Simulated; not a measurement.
# Al16 at 3 levels of theory: results, times and hardware

The system is a slab of composition Al16. A run at the r²SCAN level (16 atoms, 6×6×1 k mesh) took 13 s, on one NVIDIA H100 GPU and 2 threads of an AMD EPYC 7R13 (Zen 3). Every run below took under a minute.

Cell: 16 atoms, edges of 5.728, 5.728 and 22.575 Å, angles of 90°. Single points with forces, run with an electronic-structure code. Settings: a 6×6×1 k mesh; no spin polarisation. Hardware for each run: one NVIDIA H100 GPU and 2 threads of an AMD EPYC 7R13 (Zen 3).
- PBE (plane waves to 420 eV with PAW): 13 s; no gap, largest force 0.108 eV/Å
- RPBE (plane waves to 420 eV with PAW): 13 s; no gap, largest force 0.181 eV/Å
- r²SCAN (plane waves to 500 eV with PAW): 13 s; no gap, largest force 0.110 eV/Å

No ratio to PBE is drawn for r²SCAN, since the runs differ in settings.

Times are wall-clock times, each measured once on a host shared with other jobs, which makes it rough. Other jobs may have used the GPU too. The times of the program are those of a development build of December 2026. The results hold for the settings shown, and need not be converged.
